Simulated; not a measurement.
# What PBE and CCSDT(Q) cost for SiNHO

SiNHO has 4 atoms, and is taken here with a charge of +1 and with spin multiplicity 2. A run at the CCSDT(Q)/cc-pVTZ level (108 basis functions) needed 2.0 min, on one NVIDIA H100 GPU and 2 threads of an AMD EPYC 7R13 (Zen 3).

Neighbour distances: Si–N 1.78 Å, N–O 1.19 Å, Si–H 1.52 Å. Single points, run with an electronic-structure code. Settings: unrestricted.

| Method | Basis | Energy (hartree) | Correlation energy (hartree) | Wall time | Hardware | Notes |
| --- | --- | --- | --- | --- | --- | --- |
| PBE | cc-pVTZ (108 functions) | −419.42107 | – | 6.0 s | 1 × NVIDIA H100 + 2 threads, AMD EPYC 7R13 (Zen 3) |  |
| r²SCAN | cc-pVTZ (108 functions) | −419.60015 | – | 4.6 s | 1 × NVIDIA H100 + 2 threads, AMD EPYC 7R13 (Zen 3) | also forces |
| HF | cc-pVTZ (108 functions) | −418.46213 | – | 15 s | 1 thread, AMD EPYC 7R13 (Zen 3) |  |
| B3LYP | cc-pVTZ (108 functions) | −419.70582 | – | 3.0 s | 1 × NVIDIA H100 + 2 threads, AMD EPYC 7R13 (Zen 3) |  |
| r²SCANh | cc-pVTZ (108 functions) | −419.58231 | – | 4.9 s | 1 × NVIDIA H100 + 2 threads, AMD EPYC 7R13 (Zen 3) |  |
| ωB97M-V | cc-pVTZ (108 functions) | −419.62714 | – | 6.0 s | 1 × NVIDIA H100 + 2 threads, AMD EPYC 7R13 (Zen 3) | also forces |
| B2PLYP | cc-pVTZ (108 functions) | −419.47706 | – | 3.4 s | 1 × NVIDIA H100 + 2 threads, AMD EPYC 7R13 (Zen 3) | 7 frozen orbitals |
| MP2 | cc-pVDZ (51 functions) | −418.79837 | −0.38892 | 0.39 s | 1 thread, Arm Neoverse V2 | 7 frozen orbitals; no search from other starts |
| RPA@PBE | cc-pVTZ (108 functions) | −419.24369 | −0.85817 | 2.5 s | 1 × NVIDIA H100 + 2 threads, AMD EPYC 7R13 (Zen 3) | 7 frozen orbitals |
| CCSDT(Q) | cc-pVTZ (108 functions) | −419.01360 | −0.55146 | 2.0 min | 1 × NVIDIA H100 + 2 threads, AMD EPYC 7R13 (Zen 3) | 7 frozen orbitals |

No ratio to PBE/cc-pVTZ is drawn for the higher levels, because of different hardware or settings or searches for a lower state. ⟨S²⟩ of the unrestricted determinant reaches 1.50, against 0.75 for a pure spin state. The T1 diagnostic reaches 0.097, so coupled cluster is less dependable here than usual.

Another geometry was used too. Neighbour distances: Si–N 1.65 Å, N–O 1.17 Å, Si–H 1.52 Å. Single points, run with an electronic-structure code. Settings: cc-pVDZ (51 functions); unrestricted. Each run used 1 thread of an Arm Neoverse V1.

| Method | Energy (hartree) | Correlation energy (hartree) | Wall time | Notes |
| --- | --- | --- | --- | --- |
| PBE | −419.37683 | – | 3.4 s |  |
| CCSD(T) | −418.85905 | −0.45252 | 1.4 s | 7 frozen orbitals; no search from other starts; density fitting |

No cost ratio is given, since the runs differ in settings. ⟨S²⟩ of the unrestricted determinant reaches 1.25, against 0.75 for a pure spin state. The T1 diagnostic reaches 0.066, so coupled cluster is less dependable here than usual.

The CCSDT(Q)/cc-pVTZ run was launched with `dft run in.yaml --threads 2 --pin off --events-out ev --progress --plain --max-ram 15360MiB --backend cuda --devices 0, --max-vram 18GiB`.

Times are wall-clock times, each measured once on a host shared with other jobs, which makes it rough. Other jobs may have used the GPU too. The program was a development build of December 2026, and later builds may differ in speed. Unless noted, its times include a search for a lower state from other starts. The results hold for the settings shown, and need not be converged.
